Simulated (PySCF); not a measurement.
# How long does PBE0 take for Si3H6?

Si3H6 (SMILES [SiH2][SiH+][SiH3]) has 9 atoms, and is taken here with a charge of +1 and with spin multiplicity 2. A run at the PBE0-D3(BJ)/def2-TZVP level (147 basis functions) took 6.4 s in PySCF, on 1 thread of an Arm Neoverse V1. Every run below took under ten seconds.

Neighbour distances: Si–Si 2.25 to 2.36 Å, Si–H 1.48 to 1.49 Å. Single points, run with PySCF 2.14.0 (with in-house routines). Settings: def2-TZVP (147 functions); unrestricted; density fitting. Each one ran with 1 thread of an Arm Neoverse V1.
- BP86-D3(BJ): 8.1 s; energy −871.86655 hartree
- OPBE: 8.9 s; energy −871.65213 hartree
- CAM-B3LYP-D3(BJ): 9.1 s; energy −871.77938 hartree
- PBE0-D3(BJ): 6.4 s; energy −871.40189 hartree

With matching settings and hardware, PBE0-D3(BJ) took about 0.79 times as long as BP86-D3(BJ). A ratio under one can come from fewer iterations or a quieter host.

Times are wall-clock times, each measured once on a host shared with other jobs, which makes it rough. The results hold for the settings shown, and need not be converged.
